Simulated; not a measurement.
The cost of calculations on SbPH4O

SbPH4O has 7 atoms, and is taken here as neutral and with spin multiplicity 1. A geometry optimisation at the B3LYP-D4/def2-SVP level (78 basis functions) needed 48 s, on 1 thread of an Arm Neoverse V2. Every run below took under a minute.

Neighbour distances at the start include: Sb–P 2.92 Å, Sb–O 2.00 Å, P–O 1.72 Å, Sb–H 1.77 to 1.78 Å. Geometry optimisations, computed with an electronic-structure code. Settings: core potential.

Method    Basis                      Energy (hartree)  Dipole (D)  Wall time  Hardware
PBE       def2-mTZVP (94 functions)  −658.99638        1.27        11 s       2 threads, AMD EPYC 7R13 (Zen 3)
B3LYP-D4  def2-SVP (78 functions)    −659.14941        1.52        48 s       1 thread, Arm Neoverse V2

No ratio is drawn from the two times, since the runs differ in hardware and settings.

The B3LYP-D4/def2-SVP run was launched with:
    dft run input.yaml --threads 1 --pin off --max-ram 2048MiB --backend cpu --events-out ev --progress --plain --runs-dir out

Times are wall-clock times, each measured once on a shared host, where other jobs can slow it. The program was a development build of December 2026, and later builds may differ in speed. Unless noted, its times include a search for a lower state from other starts. The results hold for the settings shown, and need not be converged.
